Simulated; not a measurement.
The cost of calculations on CH6CdSi

CH6CdSi has 9 atoms, and is taken here as neutral and with spin multiplicity 1. A run at the CCSD(T)/def2-TZVPP level (213 basis functions) took 1.7 min, on 4 threads of an Arm Neoverse V2, building on an earlier run. Every run below took under five minutes.

Neighbour distances: Cd–Si 2.50 Å, Cd–C 2.13 Å, Si–H 1.49 Å, C–H 1.09 Å. Single points, computed with an electronic-structure code. Settings: no search from other starts; core potential; started from an earlier run. Each one ran with 4 threads of an Arm Neoverse V2.

Method     Basis                       Energy (hartree)  Correlation energy (hartree)  HOMO–LUMO gap (eV)  Wall time  Notes
PBE-D4     def2-TZVP (144 functions)   −498.77432        –                             4.30                0.90 s
r²SCAN-D4  def2-TZVP (144 functions)   −498.98454        –                             4.73                2.2 s
B3LYP-D4   def2-TZVP (144 functions)   −499.07842        –                             5.52                1.2 s
HSE06-D4   def2-TZVP (144 functions)   −498.79170        –                             5.23                1.3 s
PBE0-D4    def2-TZVP (144 functions)   −498.80282        –                             5.98                1.2 s
B2PLYP     def2-TZVP (144 functions)   −498.66462        –                             –                   2.1 s      6 frozen orbitals
MP2        def2-TZVP (144 functions)   −497.97676        −0.81789                      –                   0.80 s     6 frozen orbitals
RPA@PBE    def2-TZVP (144 functions)   −498.34570        −1.23317                      –                   2.1 s      6 frozen orbitals
CCSD(T)    def2-TZVPP (213 functions)  −498.24090        −1.07974                      –                   1.7 min    6 frozen orbitals

No ratio to PBE-D4/def2-TZVP is drawn for the higher levels, because of different settings or a start from an earlier run.

The CCSD(T)/def2-TZVPP run was launched with:
    dft run in.yaml --threads 4 --pin off --events-out ev --progress --plain --max-ram 3916MiB

Times are wall-clock times, each measured once on a host shared with other jobs, which makes it rough. The times of the program are those of a development build of December 2026. The results hold for the settings shown, and need not be converged.
